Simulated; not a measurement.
# The cost of calculations on CuBN2H

CuBN2H (SMILES [CuH-][N+]1=N[B]1) has 5 atoms, and is taken here as neutral and with spin multiplicity 2. A run at the r²SCAN-D4/def2-SVP level (78 basis functions) needed 6.9 s, on 1 thread of an Arm Neoverse V1.

Neighbour distances: Cu–N 1.78 Å, N–N 1.28 Å, B–N 1.41 to 1.43 Å, Cu–H 1.48 Å. Single points, run with an electronic-structure code. Settings: unrestricted. Each one ran with 1 thread of an Arm Neoverse V1.

| Method | Basis | Energy (hartree) | Wall time | Notes |
| --- | --- | --- | --- | --- |
| r²SCAN-D4 | def2-SVP (78 functions) | −1774.89448 | 6.9 s | no search from other starts |
| HF | STO-3G (34 functions) | −1752.79058 | 15 s |  |

No ratio is drawn from the two times, since the runs differ in settings. ⟨S²⟩ of the unrestricted determinant reaches 2.90, against 0.75 for a pure spin state.

The r²SCAN-D4/def2-SVP run was launched with `dft run input.yaml --threads 1 --pin off --max-ram 2610MiB --events-out events.jsonl --progress --plain --runs-dir runs`.

Times are wall-clock times, each measured once on a host shared with other jobs, which makes it rough. The program was a development build of December 2026, and later builds may differ in speed. Unless noted, its times include a search for a lower state from other starts. Results belong to these settings; their convergence is not shown here.
